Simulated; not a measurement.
The cost of calculations on CH3AlFNS

CH3AlFNS (SMILES N=[CH][Al]([F])[SH]) has 8 atoms, and is taken here as neutral and with spin multiplicity 1. A run at the CCSD(T)/def2-TZVPP level (219 basis functions) needed 2.1 min, on 2 threads of an Arm Neoverse V1. Every run below took under five minutes.

Neighbour distances include: Al–S 2.16 Å, Al–F 1.65 Å, Al–C 1.97 Å, C–N 1.27 Å. Single points, computed with an electronic-structure code. Each one ran with 2 threads of an Arm Neoverse V1.

Method        Basis                       Energy (hartree)  Correlation energy (hartree)  HOMO–LUMO gap (eV)  Dipole (D)  Wall time  Notes
BLYP-D4       def2-TZVPP (219 functions)  −835.31436        –                             3.44                –           2.9 s
revPBE-D4     def2-TZVPP (219 functions)  −835.16126        –                             3.44                –           2.9 s
B97M-V        def2-TZVPP (219 functions)  −835.12867        –                             4.05                –           14 s
r²SCAN-D4     def2-TZVPP (219 functions)  −835.18606        –                             3.84                2.86        7.0 s      also forces
CAM-B3LYP-D4  def2-TZVPP (219 functions)  −835.28749        –                             8.29                –           4.8 s
HSE06-D4      def2-TZVPP (219 functions)  −834.85370        –                             4.99                –           4.8 s
PBE0-D4       def2-TZVPP (219 functions)  −834.87629        –                             5.78                –           4.3 s
PBE-QIDH      def2-TZVPP (219 functions)  −834.67164        –                             –                   –           8.0 s      13 frozen orbitals
MP2           def2-QZVPP (401 functions)  −834.11633        −0.92757                      –                   –           30 s       13 frozen orbitals
RPA@PBE       def2-TZVPP (219 functions)  −834.46984        −1.36819                      –                   –           7.5 s      13 frozen orbitals
CCSD(T)       def2-TZVPP (219 functions)  −834.08735        −0.92591                      –                   –           2.1 min    13 frozen orbitals

At the same numerical settings on the same kind of machine, PBE-QIDH/def2-TZVPP took about 2.8 times as long as BLYP-D4/def2-TZVPP, RPA@PBE/def2-TZVPP about 2.6 times and CCSD(T)/def2-TZVPP about 44 times. No ratio to BLYP-D4/def2-TZVPP is drawn for r²SCAN-D4/def2-TZVPP or MP2/def2-QZVPP, since the runs differ in settings.

The CCSD(T)/def2-TZVPP run was launched with:
    dft run in.yaml --threads 2 --pin off --events-out ev --progress --plain --max-ram 4352MiB

Times are wall-clock times, each measured once on a shared host, where other jobs can slow it. The times of the program are those of a development build of December 2026. Unless noted, its times include a search for a lower state from other starts. The results hold for the settings shown, and need not be converged.
